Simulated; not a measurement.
# What PBE and r²SCAN cost for Mo3PtGe

The system is a crystal of composition Mo3PtGe. A run at the r²SCAN level (10 atoms, 6×6×8 k mesh) took 5.4 min, on 1 thread of an Intel Xeon at 2.7 GHz. Every run below took under ten minutes.

Cell: 10 atoms, space group P6_3/m, edges of 6.368, 6.368 and 4.713 Å, angles of 90°, 90° and 120°, 16.55 Å³ per atom. Single points with forces, stress, bands on a path, DOS, Bader charges, populations and fields on a grid, computed with an electronic-structure code. Settings: a 6×6×8 k mesh; no spin polarisation. Hardware for each run: 1 thread of an Intel Xeon at 2.7 GHz.

| Method | Basis | Gap (eV) | Pressure (GPa) | Largest force (eV/Å) | Wall time |
| --- | --- | --- | --- | --- | --- |
| PBE | PAW, 420 eV | none | 0.0 | 0.001 | 4.0 min |
| r²SCAN | PAW, 500 eV | none | −3.3 | 0.110 | 5.4 min |

No ratio is drawn from the two times, since the runs differ in settings.

The r²SCAN run was launched with `dft run input.yaml --threads 1 --pin off --max-ram 2560MiB --backend cpu --events-out ev --progress --plain --runs-dir out`.

Each time is the wall time of a single run on a host shared with other jobs, which makes it rough. The program was a development build of December 2026, and later builds may differ in speed. Results belong to these settings; their convergence is not shown here.
